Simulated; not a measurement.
# How long does r²SCAN take for C4H6Na?

C4H6Na has 11 atoms, and is taken here as neutral and with spin multiplicity 2. A run at the r²SCAN-D4/def2-SVP level (101 basis functions) took 4.8 s, on 2 threads of an Arm Neoverse V1. Every run below took under ten seconds.

Neighbour distances: Na–C 2.48 to 3.01 Å, C–C 1.22 to 1.48 Å, Na–H 1.59 Å, C–H 1.05 to 1.10 Å. Single points, run with an electronic-structure code. Settings: unrestricted. Hardware for each run: 2 threads of an Arm Neoverse V1.

| Method | Basis | Energy (hartree) | Wall time | Notes |
| --- | --- | --- | --- | --- |
| r²SCAN-D4 | def2-SVP (101 functions) | −317.85684 | 4.8 s | no search from other starts |
| HF | STO-3G (35 functions) | −312.73042 | 0.20 s |  |

No cost ratio is given, since the runs differ in settings. ⟨S²⟩ of the unrestricted determinant reaches 1.12, against 0.75 for a pure spin state.

The r²SCAN-D4/def2-SVP run was launched with `dft run input.yaml --threads 2 --pin off --max-ram 4350MiB --events-out events.jsonl --progress --plain --runs-dir runs`.

Times are wall-clock times, each measured once on a shared host, where other jobs can slow it. The program was a development build of December 2026, and later builds may differ in speed. Unless noted, its times include a search for a lower state from other starts. The results hold for the settings shown, and need not be converged.
